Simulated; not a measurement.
# How long does r²SCAN take for LaAl3N2?

The system is a crystal of composition LaAl3N2. A run at the r²SCAN level (6 atoms, 12×12×4 k mesh) needed 9.2 s, on 1 thread of an AMD EPYC 9R45 (Zen 5). Every run below took under a minute.

Cell: 6 atoms, space group P3m1, edges of 3.145, 3.145 and 10.570 Å, angles of 90°, 90° and 120°, 15.09 Å³ per atom. Single points with forces and stress, run with an electronic-structure code. Settings: a 12×12×4 k mesh; no spin polarisation. Hardware for each run: 1 thread of an AMD EPYC 9R45 (Zen 5).

| Method | Basis | Gap (eV) | Pressure (GPa) | Largest force (eV/Å) | Wall time | Notes |
| --- | --- | --- | --- | --- | --- | --- |
| PBE | PAW, 420 eV | none | 0.0 | 0.007 | 50 s | also bands on a path, DOS, Bader charges and populations |
| r²SCAN | PAW, 500 eV | none | −2.2 | 0.197 | 9.2 s |  |

No ratio is drawn from the two times, since the runs differ in settings.

The r²SCAN run was launched with `dft run input.yaml --threads 1 --pin off --max-ram 2560MiB --backend cpu --events-out ev --progress --plain --runs-dir out`.

Each time is the wall time of a single run on a shared host, where other jobs can slow it. The times of the program are those of a development build of December 2026. Results belong to these settings; their convergence is not shown here.
